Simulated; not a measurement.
# What PBE and r²SCAN cost for TiPd2Ge4

The system is a crystal of composition TiPd2Ge4. A run at the r²SCAN level (7 atoms, 8×8×6 k mesh) finished in 4.1 min, on 1 thread of an Intel Xeon at 2.7 GHz.

Cell: 7 atoms, space group P4/mmm, edges of 4.452, 4.452 and 6.064 Å, angles of 90°, 17.17 Å³ per atom. Single points with forces, stress and populations, run with an electronic-structure code. Settings: spin-polarised. Hardware for each run: 1 thread of an Intel Xeon at 2.7 GHz.
- PBE (plane waves to 420 eV with PAW; 6×6×4 mesh): 73 s; no gap, pressure −0.1 GPa, largest force 0.041 eV/Å, net moment 0.61 μB
- r²SCAN (plane waves to 500 eV with PAW; 8×8×6 mesh): 4.1 min; no gap, pressure −3.0 GPa, largest force 0.058 eV/Å, net moment 0.75 μB

No cost ratio is given, since the runs differ in settings.

The r²SCAN run was launched with `dft run input.yaml --threads 1 --pin off --max-ram 2560MiB --backend cpu --events-out ev --progress --plain --runs-dir out`.

Each time is the wall time of a single run on a host shared with other jobs, which makes it rough. The program was a development build of December 2026, and later builds may differ in speed. With spin, its times can include a search for a lower state. Some runs may not have reached the lowest state. Results belong to these settings; their convergence is not shown here.
